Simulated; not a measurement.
# CHBInLi at 2 levels of theory: results, times and hardware

CHBInLi (SMILES [LiH-][In+][C]#B) has 5 atoms, and is taken here as neutral and with spin multiplicity 1. A run at the r²SCAN-D4/def2-SVP level (68 basis functions) finished in 1.8 s, on 2 threads of an Arm Neoverse V1.

Neighbour distances: In–C 2.18 Å, Li–In 2.91 Å, B–C 1.31 Å, Li–H 1.39 Å. Single points, run with an electronic-structure code. Each one ran with 2 threads of an Arm Neoverse V1.
- r²SCAN-D4 (def2-SVP, 68 functions; no search from other starts; core potential): 1.8 s; energy −260.89758 hartree
- HF (STO-3G, 43 functions): 0.97 s; energy −5752.25189 hartree

No ratio is drawn from the two times, since the runs differ in settings.

The r²SCAN-D4/def2-SVP run was launched with `dft run input.yaml --threads 2 --pin off --max-ram 4350MiB --events-out events.jsonl --progress --plain --runs-dir runs`.

Each time is the wall time of a single run on a shared host, where other jobs can slow it. The times of the program are those of a development build of December 2026. Unless noted, its times include a search for a lower state from other starts. Results belong to these settings; their convergence is not shown here.
